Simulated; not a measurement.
# The cost of calculations on Hf3Si2

Hf3Si2 has 5 atoms, and is taken here with a charge of −1 and with spin multiplicity 2. A run at the PBE0-D4/def2-TZVPD level (215 basis functions) finished in 37 s, on 4 threads of an Arm Neoverse V2. Every run below took under five minutes.

Neighbour distances: Hf–Hf 2.75 to 3.03 Å, Hf–Si 2.57 to 2.64 Å. Single points, run with an electronic-structure code. Settings: def2-TZVPD (215 functions); unrestricted; no search from other starts; core potential. Each one ran with 4 threads of an Arm Neoverse V2.
- PBE-D4 (started from an earlier run): 28 s; energy −722.79439 hartree
- r²SCAN-D4 (started from an earlier run): 79 s; energy −722.99167 hartree
- PBE0-D4: 37 s; energy −722.70150 hartree

No ratio to PBE-D4 is drawn for r²SCAN-D4 or PBE0-D4, because of different settings or a start from an earlier run. The highest filled level lies above zero in at least one run, where the extra charge is then held only by the finite basis. ⟨S²⟩ of the unrestricted determinant reaches 1.54, against 0.75 for a pure spin state.

The PBE0-D4 run was launched with `dft run in.yaml --threads 4 --pin off --events-out ev --progress --plain --max-ram 4787MiB`.

Each time is the wall time of a single run on a host shared with other jobs, which makes it rough. The times of the program are those of a development build of December 2026. The results hold for the settings shown, and need not be converged.
